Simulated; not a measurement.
# C5H3NS: results and run times by method

C5H3NS (SMILES C#Cc1cscn1) has 10 atoms, and is taken here as neutral and with spin multiplicity 1. A run at the CCSD(T)/def2-SVP level (117 basis functions) finished in 23 s, on 2 threads of an Arm Neoverse V1. Every run below took under a minute.

Neighbour distances: C–S 1.72 to 1.75 Å, C–N 1.29 to 1.38 Å, C–C 1.21 to 1.43 Å, C–H 1.07 to 1.09 Å. Single points, computed with an electronic-structure code. Each one ran with 2 threads of an Arm Neoverse V1.
- MP2 (def2-TZVPP, 270 functions; 11 frozen orbitals): 13 s; energy −644.21912 hartree, correlation energy −1.13884 hartree
- CCSD(T) (def2-SVP, 117 functions; 11 frozen orbitals): 23 s; energy −643.66654 hartree, correlation energy −1.00469 hartree

No cost ratio is given, since the runs differ in settings.

Another geometry was used too. Neighbour distances: C–S 1.72 to 1.74 Å, C–N 1.28 to 1.36 Å, C–C 1.20 to 1.41 Å, C–H 1.05 to 1.07 Å. Single point, run with an electronic-structure code. Settings: def2-SVP (117 functions); no search from other starts. r²SCAN-D4 took 2.9 s on 2 threads of an Arm Neoverse V1. Result: energy −644.72037 hartree, HOMO–LUMO gap 4.21 eV.

The CCSD(T)/def2-SVP run was launched with `dft run input.yaml --threads 2 --pin off --max-ram 4350MiB --events-out events.jsonl --progress --plain --runs-dir runs`.

Times are wall-clock times, each measured once on a host shared with other jobs, which makes it rough. The times of the program are those of a development build of December 2026. Unless noted, its times include a search for a lower state from other starts. The results hold for the settings shown, and need not be converged.
